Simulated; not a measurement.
# CH3SiZn at 3 levels of theory: results, times and hardware

CH3SiZn (SMILES C=[Si-][ZnH]) has 6 atoms, and is taken here with a charge of −1 and with spin multiplicity 1. A run at the CCSD(T)/def2-SVPD level (102 basis functions) needed 45 s, on 1 thread of an AMD EPYC (Zen 3).

Neighbour distances: Zn–Si 2.37 Å, Si–C 1.82 Å, Zn–H 1.62 Å, C–H 1.11 to 1.12 Å. Single points, computed with an electronic-structure code. Each run used 1 thread of an AMD EPYC (Zen 3).

| Method | Basis | Energy (hartree) | Correlation energy (hartree) | HOMO–LUMO gap (eV) | Wall time | Notes |
| --- | --- | --- | --- | --- | --- | --- |
| PBE0 | def2-TZVPD (158 functions) | −2108.35775 | – | 3.48 | 15 s | also forces |
| MP2 | def2-TZVPPD (203 functions) | −2107.44080 | −1.15271 | – | 27 s | 11 frozen orbitals |
| CCSD(T) | def2-SVPD (102 functions) | −2106.58994 | −0.68300 | – | 45 s | 11 frozen orbitals |

No ratio to PBE0/def2-TZVPD is drawn for MP2/def2-TZVPPD or CCSD(T)/def2-SVPD, since the runs differ in settings.

The CCSD(T)/def2-SVPD run was launched with `dft run input.yaml --threads 1 --pin off --max-ram 2610MiB --events-out events.jsonl --progress --plain --runs-dir runs`.

Times are wall-clock times, each measured once on a shared host, where other jobs can slow it. The times of the program are those of a development build of December 2026. Unless noted, its times include a search for a lower state from other starts. Results belong to these settings; their convergence is not shown here.
